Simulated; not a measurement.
# Timings for CH4GeN: PBE, CCSD(T) and more

CH4GeN has 7 atoms, and is taken here with a charge of −1 and with spin multiplicity 1. A run at the CCSD(T)/def2-TZVPPD level (196 basis functions) needed 72 s, on 2 threads of an Arm Neoverse V2. Every run below took under five minutes.

Neighbour distances: C–N 1.17 Å, Ge–H 1.53 to 1.59 Å. No bond of normal length joins CN and GeH4, which come within 2.69 Å. Single points, computed with an electronic-structure code. Settings: def2-TZVPPD (196 functions). Hardware for each run: 2 threads of an Arm Neoverse V2.
- PBE-D4: 1.6 s; energy −2171.85401 hartree
- r²SCAN-D4: 3.3 s; energy −2172.22358 hartree
- B3LYP-D4: 2.9 s; energy −2172.35601 hartree
- PBE0-D4: 2.4 s; energy −2171.91094 hartree, HOMO–LUMO gap 5.61 eV
- ωB97M-V: 9.5 s; energy −2172.13668 hartree
- CCSD(T) (11 frozen orbitals): 72 s; energy −2170.71037 hartree, correlation energy −0.67884 hartree

At the same numerical settings on the same kind of machine, r²SCAN-D4 took about 2.0 times as long as PBE-D4, ωB97M-V about 5.8 times and CCSD(T) about 44 times.

The CCSD(T) run was launched with `dft run in.yaml --threads 2 --pin off --events-out ev --progress --plain --max-ram 4352MiB`.

Times are wall-clock times, each measured once on a shared host, where other jobs can slow it. The program was a development build of December 2026, and later builds may differ in speed. Unless noted, its times include a search for a lower state from other starts. The results hold for the settings shown, and need not be converged.
